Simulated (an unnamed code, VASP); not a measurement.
# What PBE and r²SCAN cost for SmP

The system is a crystal of composition SmP. A run at the r²SCAN level (2 atoms, 10×10×10 k mesh) finished in 14 min in VASP, with 1 MPI rank on an Intel Xeon 6975P-C (Granite Rapids).

Starting cell: 2 atoms, space group F-43m, edges of 4.225 Å, angles of 60°, 26.67 Å³ per atom. Relaxation of cell and atoms, run with the unnamed code. Settings: plane waves to 690 eV with PAW (another set); a 6×6×6 k mesh; no spin polarisation; PBE. Result: relaxed volume 32.92 Å³/atom, gap 1.48 eV.

Another cell: 2 atoms, space group F-43m, edges of 4.575 Å, angles of 60°, 33.85 Å³ per atom. Single point with populations, computed with VASP 6.6.1. Settings: plane waves to 800 eV with PAW (P, Sm); a 10×10×10 k mesh; spin-polarised. r²SCAN took 14 min with 1 MPI rank on an Intel Xeon 6975P-C (Granite Rapids). Result: no gap, pressure −0.3 GPa, net moment 5.01 μB.

The time of r²SCAN includes a first step with PBE, which took 5.1 min.

Each step of the r²SCAN run was launched with `mpirun -np 1 vasp_std > vasp.out`.

Times are wall-clock times, each measured once on a host shared with other jobs, which makes it rough. The unnamed code was a development build of December 2026. Gaps are read on the k mesh, which can miss the band edges. Some runs may not have reached the lowest state. Results belong to these settings; their convergence is not shown here.
